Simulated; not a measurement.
Timings for NH3S2O: r²SCAN, CCSD(T) and more

NH3S2O (SMILES NS(O)=S) has 7 atoms, and is taken here as neutral and with spin multiplicity 1. A run at the CCSD(T)/def2-TZVP level (154 basis functions) took 27 s, on 2 threads of an Intel Xeon 6975P-C (Granite Rapids). Every run below took under a minute.

Neighbour distances include: S–S 1.92 Å, S–O 1.65 Å, N–S 1.71 Å, O–H 0.96 Å. Single points, computed with an electronic-structure code. Each one ran with 2 threads of an Intel Xeon 6975P-C (Granite Rapids).

Method     Basis                    Energy (hartree)  Wall time  Notes
r²SCAN-D4  def2-SVP (79 functions)  −927.64250        1.1 s      no search from other starts
HF         STO-3G (31 functions)    −915.51170        0.16 s

No cost ratio is given, since the runs differ in settings.

Another geometry was used too. Neighbour distances include: S–S 1.96 Å, S–O 1.66 Å, N–S 1.69 Å, O–H 0.98 Å. Single point, computed with an electronic-structure code. Settings: def2-TZVP (154 functions). CCSD(T) (12 frozen orbitals) took 27 s on 2 threads of an Intel Xeon 6975P-C (Granite Rapids). Result: energy −927.02515 hartree, correlation energy −0.87042 hartree.

The CCSD(T)/def2-TZVP run was launched with:
    dft run input.yaml --threads 2 --pin off --max-ram 4350MiB --events-out events.jsonl --progress --plain --runs-dir runs

Times are wall-clock times, each measured once on a host shared with other jobs, which makes it rough. The program was a development build of December 2026, and later builds may differ in speed. Unless noted, its times include a search for a lower state from other starts. Results belong to these settings; their convergence is not shown here.
